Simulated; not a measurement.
# C3H4N2OS at 2 levels of theory: results, times and hardware

C3H4N2OS (SMILES OCc1ncsn1) has 11 atoms, and is taken here as neutral and with spin multiplicity 3, which need not be its ground state. A run at the PBE0/def2-SVPD level (182 basis functions) took 14 s, on 2 threads of an Intel Xeon at 2.7 GHz. Every run below took under a minute.

Neighbour distances include: N–S 1.66 Å, C–S 1.72 Å, C–O 1.39 Å, C–N 1.30 to 1.36 Å. Single point, computed with an electronic-structure code. Settings: def2-SVPD (182 functions); unrestricted. PBE0 took 14 s on 2 threads of an Intel Xeon at 2.7 GHz. Result: energy −698.68374 hartree.

Another geometry was used too. Neighbour distances include: N–S 1.63 Å, C–S 1.73 Å, C–O 1.40 Å, C–N 1.29 to 1.35 Å. Single point, computed with an electronic-structure code. Settings: def2-SVP (122 functions); unrestricted; no search from other starts. r²SCAN-D4 took 4.2 s on 2 threads of an Intel Xeon at 2.7 GHz. Result: energy −698.94095 hartree.

The PBE0/def2-SVPD run was launched with `dft run input.yaml --threads 2 --pin off --max-ram 4350MiB --events-out events.jsonl --progress --plain --runs-dir runs`.

Times are wall-clock times, each measured once on a host shared with other jobs, which makes it rough. The times of the program are those of a development build of December 2026. Unless noted, its times include a search for a lower state from other starts. Results belong to these settings; their convergence is not shown here.
